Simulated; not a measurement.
The cost of calculations on C7H18Sn

C7H18Sn has 26 atoms, and is taken here as neutral and with spin multiplicity 3, which need not be its ground state. A run at the PBE0-D4/def2-TZVP level (375 basis functions) finished in 11 s, on one NVIDIA H100 GPU and 2 threads of an AMD EPYC 7R13 (Zen 3).

Neighbour distances: Sn–C 2.18 to 2.22 Å, C–C 1.53 Å, C–H 1.11 to 1.12 Å. Single points, computed with an electronic-structure code. Settings: def2-TZVP (375 functions); unrestricted; no search from other starts; core potential. Each run used one NVIDIA H100 GPU and 2 threads of an AMD EPYC 7R13 (Zen 3).

Method     Energy (hartree)  Wall time  Notes
PBE-D4     −491.40075        8.0 s      started from an earlier run
r²SCAN-D4  −491.69005        9.5 s      started from an earlier run
PBE0-D4    −491.44953        11 s

No ratio to PBE-D4 is drawn for r²SCAN-D4 or PBE0-D4, because of different settings or a start from an earlier run.

The PBE0-D4 run was launched with:
    dft run in.yaml --threads 2 --pin off --events-out ev --progress --plain --max-ram 32768MiB --backend cuda --devices 0, --max-vram 18GiB

Each time is the wall time of a single run on a shared host, where other jobs can slow it. Other jobs may have used the GPU too. The program was a development build of December 2026, and later builds may differ in speed. The results hold for the settings shown, and need not be converged.
